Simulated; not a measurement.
# What HF and r²SCAN cost for C2H3BrCuF

C2H3BrCuF (SMILES FC[CH]([Cu])Br) has 8 atoms, and is taken here as neutral and with spin multiplicity 1. A run at the r²SCAN-D4/def2-SVP level (120 basis functions) took 3.6 s, on 2 threads of an Arm Neoverse V1. Every run below took under ten seconds.

Neighbour distances include: C–Br 2.00 Å, Cu–C 1.99 Å, C–F 1.38 Å, C–C 1.53 Å. Single points, run with an electronic-structure code. Hardware for each run: 2 threads of an Arm Neoverse V1.

| Method | Basis | Energy (hartree) | Wall time | Notes |
| --- | --- | --- | --- | --- |
| r²SCAN-D4 | def2-SVP (120 functions) | −4391.70334 | 3.6 s | no search from other starts |
| HF | STO-3G (54 functions) | −4339.55248 | 5.7 s |  |

No ratio is drawn from the two times, since the runs differ in settings.

The r²SCAN-D4/def2-SVP run was launched with `dft run input.yaml --threads 2 --pin off --max-ram 4350MiB --events-out events.jsonl --progress --plain --runs-dir runs`.

Times are wall-clock times, each measured once on a host shared with other jobs, which makes it rough. The program was a development build of December 2026, and later builds may differ in speed. Unless noted, its times include a search for a lower state from other starts. Results belong to these settings; their convergence is not shown here.
